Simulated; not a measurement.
# AlB2: results and run times by method

AlB2 has 3 atoms, and is taken here with a charge of +1 and with spin multiplicity 1. A run at the CCSD(T)/def2-TZVPP level (104 basis functions) finished in 3.0 s, on 4 threads of an Arm Neoverse V2, building on an earlier run. Every run below took under ten seconds.

Neighbour distances: Al–B 2.01 Å, B–B 1.56 Å. Single points, run with an electronic-structure code. Each one ran with 4 threads of an Arm Neoverse V2.

| Method | Basis | Energy (hartree) | Correlation energy (hartree) | HOMO–LUMO gap (eV) | Wall time | Notes |
| --- | --- | --- | --- | --- | --- | --- |
| PBE-D4 | def2-TZVP (99 functions) | −291.41324 | – | 0.45 | 0.35 s | no search from other starts; started from an earlier run |
| r²SCAN-D4 | def2-TZVP (99 functions) | −291.55420 | – | 0.70 | 0.85 s | no search from other starts; started from an earlier run |
| PBE0-D4 | def2-TZVP (99 functions) | −291.42808 | – | 2.28 | 0.45 s |  |
| CCSD(T) | def2-TZVPP (104 functions) | −291.05204 | −0.28373 | – | 3.0 s | 7 frozen orbitals; no search from other starts; started from an earlier run |

No ratio to PBE-D4/def2-TZVP is drawn for r²SCAN-D4/def2-TZVP, PBE0-D4/def2-TZVP or CCSD(T)/def2-TZVPP, because of different settings or a start from an earlier run.

The CCSD(T)/def2-TZVPP run was launched with `dft run in.yaml --threads 4 --pin off --events-out ev --progress --plain --max-ram 3916MiB`.

Times are wall-clock times, each measured once on a shared host, where other jobs can slow it. The program was a development build of December 2026, and later builds may differ in speed. Unless noted, its times include a search for a lower state from other starts. Results belong to these settings; their convergence is not shown here.
